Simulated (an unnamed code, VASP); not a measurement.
# ScCu2Zn3 at 2 levels of theory: results, times and hardware

The system is a crystal of composition ScCu2Zn3. A relaxation of cell and atoms at the r²SCAN level (6 atoms, 4×4×5 k mesh) took 66 s in the unnamed code, on 1 thread of an Intel Xeon Platinum 8259CL (Cascade Lake).

Starting cell: 6 atoms, space group P6/mmm, edges of 4.951, 4.951 and 3.952 Å, angles of 90°, 90° and 60°, 13.98 Å³ per atom. Relaxation of cell and atoms, run with the unnamed code. Further output: fields on a grid. Settings: plane waves to 500 eV with PAW; a 4×4×5 k mesh; no spin polarisation. r²SCAN took 66 s on 1 thread of an Intel Xeon Platinum 8259CL (Cascade Lake). Result: relaxed volume 14.69 Å³/atom, no gap.

The starting cell is the same as at the start above. Relaxation of cell and atoms, computed with VASP 6.6.1. Settings: plane waves to 600 eV with PAW (Cu, Sc_sv, Zn); a 4×4×5 k mesh; no spin polarisation; revPBE with 1 MPI rank on an AMD EPYC 7R13 (Zen 3). Result: relaxed volume 15.73 Å³/atom, no gap.

A busy host probably lengthened the run of revPBE.

The r²SCAN run was launched with `dft run input.yaml --threads 1 --pin off --max-ram 2560MiB --backend cpu --events-out ev --progress --plain --runs-dir out`.

Times are wall-clock times, each measured once on a host shared with other jobs, which makes it rough. The unnamed code was a development build of December 2026, and later builds may differ in speed. Results belong to these settings; their convergence is not shown here.
